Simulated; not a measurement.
# Timings for C5H10Se: HF and r²SCAN

C5H10Se (SMILES CC#CCC.[SeH2]) has 16 atoms, and is taken here as neutral and with spin multiplicity 1. A run at the r²SCAN-D4/def2-SVP level (152 basis functions) took 1.9 s, on 4 threads of an Arm Neoverse V2.

Neighbour distances: C–C 1.20 to 1.53 Å, Se–H 1.43 to 1.44 Å, C–H 1.09 Å. No bond of normal length joins C5H8 and H2Se, which come within 2.35 Å. Single points, run with an electronic-structure code. Each one ran with 4 threads of an Arm Neoverse V2.
- r²SCAN-D4 (def2-SVP, 152 functions; no search from other starts): 1.9 s; energy −2597.46574 hartree
- HF (STO-3G, 53 functions): 0.22 s; energy −2566.30523 hartree

No cost ratio is given, since the runs differ in settings.

The r²SCAN-D4/def2-SVP run was launched with `dft run input.yaml --threads 4 --pin off --max-ram 7830MiB --events-out events.jsonl --progress --plain --runs-dir runs`.

Each time is the wall time of a single run on a host shared with other jobs, which makes it rough. The program was a development build of December 2026, and later builds may differ in speed. Unless noted, its times include a search for a lower state from other starts. Results belong to these settings; their convergence is not shown here.
